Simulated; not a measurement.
How long does HSE06 take for C51H23F3OS12?

C51H23F3OS12 has 90 atoms, and is taken here with a charge of −1 and with spin multiplicity 2. A run at the HSE06-D4/def2-SVP level (1101 basis functions) finished in 33 s, on one NVIDIA H100 GPU and 11 threads of an AMD EPYC 7R13 (Zen 3), building on an earlier run. Every run below took under a minute.

Neighbour distances include: C–S 1.74 to 1.77 Å, C–F 1.32 to 1.36 Å, C–O 1.36 to 1.42 Å, C–C 1.36 to 1.46 Å. Single points, computed with an electronic-structure code. Settings: def2-SVP (1101 functions); unrestricted; no search from other starts; density fitting. Each run used one NVIDIA H100 GPU and 11 threads of an AMD EPYC 7R13 (Zen 3).

Method    Energy (hartree)  Wall time  Notes
PBE-D4    −7102.63627       11 s       started from an earlier run
HSE06-D4  −7102.87709       33 s       started from an earlier run
PBE0-D4   −7103.08327       25 s

No ratio to PBE-D4 is drawn for HSE06-D4 or PBE0-D4, because of different settings or a start from an earlier run.

The HSE06-D4 run was launched with:
    dft run in.yaml --threads 11 --pin off --events-out ev --progress --plain --max-ram 174080MiB --backend cuda --devices 0, --max-vram 75GiB

Times are wall-clock times, each measured once on a host shared with other jobs, which makes it rough. The program was a development build of December 2026, and later builds may differ in speed. The results hold for the settings shown, and need not be converged.
